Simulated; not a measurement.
# Timings for C2H8FGaSi: r²SCAN, CCSD(T) and more

C2H8FGaSi (SMILES [CH3][Ga]([F])[CH2][SiH3]) has 13 atoms, and is taken here as neutral and with spin multiplicity 1. A run at the CCSD(T)/def2-SVP level (132 basis functions) took 60 s, on 2 threads of an AMD EPYC (Zen 3). Every run below took under five minutes.

Neighbour distances include: Ga–F 1.78 Å, Ga–C 1.96 to 1.97 Å, Si–C 1.88 Å, Si–H 1.49 to 1.50 Å. Single points, run with an electronic-structure code. Hardware for each run: 2 threads of an AMD EPYC (Zen 3).

| Method | Basis | Energy (hartree) | Correlation energy (hartree) | Wall time | Notes |
| --- | --- | --- | --- | --- | --- |
| MP2 | def2-TZVPP (295 functions) | −2393.12330 | −0.96438 | 25 s | 17 frozen orbitals |
| CCSD(T) | def2-SVP (132 functions) | −2392.45189 | −0.85904 | 60 s | 17 frozen orbitals |

No cost ratio is given, since the runs differ in settings.

Another geometry was used too. Neighbour distances include: Ga–F 1.77 Å, Ga–C 2.05 Å, Si–C 1.91 Å, Si–H 1.47 Å. Single point, run with an electronic-structure code. Settings: def2-SVP (132 functions); no search from other starts. r²SCAN-D4 took 6.3 s on 2 threads of an AMD EPYC (Zen 3). Result: energy −2394.66080 hartree, HOMO–LUMO gap 5.46 eV.

The CCSD(T)/def2-SVP run was launched with `dft run input.yaml --threads 2 --pin off --max-ram 5220MiB --events-out events.jsonl --progress --plain --runs-dir runs`.

Each time is the wall time of a single run on a host shared with other jobs, which makes it rough. The program was a development build of December 2026, and later builds may differ in speed. Unless noted, its times include a search for a lower state from other starts. The results hold for the settings shown, and need not be converged.
